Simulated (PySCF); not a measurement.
# The cost of calculations on C7H4ClNO

C7H4ClNO (SMILES Clc1cccc2oncc12) has 14 atoms, and is taken here as neutral and with spin multiplicity 1. An NMR calculation at the PBE0/pcSseg-1 level (197 basis functions) needed 29 s in PySCF, on 1 thread of an Arm Neoverse V2. Every run below took under a minute.

Neighbour distances include: C–Cl 1.72 Å, N–O 1.36 Å, C–O 1.34 Å, C–N 1.29 Å. NMR calculations, computed with PySCF 2.14.0 (with in-house routines). Settings: pcSseg-1 (197 functions); density fitting. Each run used 1 thread of an Arm Neoverse V2.
- OPBE (also field gradients and a triplet excitation): 42 s; mean C shielding 58.4 ppm, mean H shielding 23.77 ppm, HOMO–LUMO gap 3.92 eV
- PBE0 (also field gradients): 29 s; mean C shielding 49.2 ppm, mean H shielding 23.72 ppm, HOMO–LUMO gap 5.70 eV
- ωB97X (also fields on a grid): 45 s; mean C shielding 50.3 ppm, mean H shielding 23.79 ppm, HOMO–LUMO gap 9.79 eV

No ratio to OPBE is drawn for PBE0 or ωB97X, since the runs differ in settings.

Each time is the wall time of a single run on a shared host, where other jobs can slow it. The results hold for the settings shown, and need not be converged.
